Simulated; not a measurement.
# How long does CCSD(T) take for C3H11BO2Si?

C3H11BO2Si (SMILES BO[Si](C)(C)OC) has 18 atoms, and is taken here as neutral and with spin multiplicity 1. A run at the CCSD(T)/def2-SVP level (157 basis functions) finished in 46 s, on 4 threads of an Arm Neoverse V1. Every run below took under a minute.

Neighbour distances include: Si–O 1.66 to 1.70 Å, Si–C 1.86 to 1.87 Å, C–O 1.41 Å, B–O 1.34 Å. Single points, run with an electronic-structure code. Hardware for each run: 4 threads of an Arm Neoverse V1.
- MP2 (def2-TZVPP, 382 functions; 11 frozen orbitals): 11 s; energy −584.86255 hartree, correlation energy −1.22102 hartree
- CCSD(T) (def2-SVP, 157 functions; 11 frozen orbitals): 46 s; energy −584.26534 hartree, correlation energy −1.08032 hartree

No ratio is drawn from the two times, since the runs differ in settings.

Another geometry was used too. Neighbour distances include: Si–O 1.62 to 1.63 Å, Si–C 1.91 Å, C–O 1.40 Å, B–O 1.31 Å. Single point, computed with an electronic-structure code. Settings: def2-SVP (157 functions); no search from other starts. r²SCAN-D4 took 2.4 s on 4 threads of an Arm Neoverse V1. Result: energy −585.34408 hartree.

The CCSD(T)/def2-SVP run was launched with `dft run input.yaml --threads 4 --pin off --max-ram 7830MiB --events-out events.jsonl --progress --plain --runs-dir runs`.

Each time is the wall time of a single run on a host shared with other jobs, which makes it rough. The program was a development build of December 2026, and later builds may differ in speed. Unless noted, its times include a search for a lower state from other starts. The results hold for the settings shown, and need not be converged.
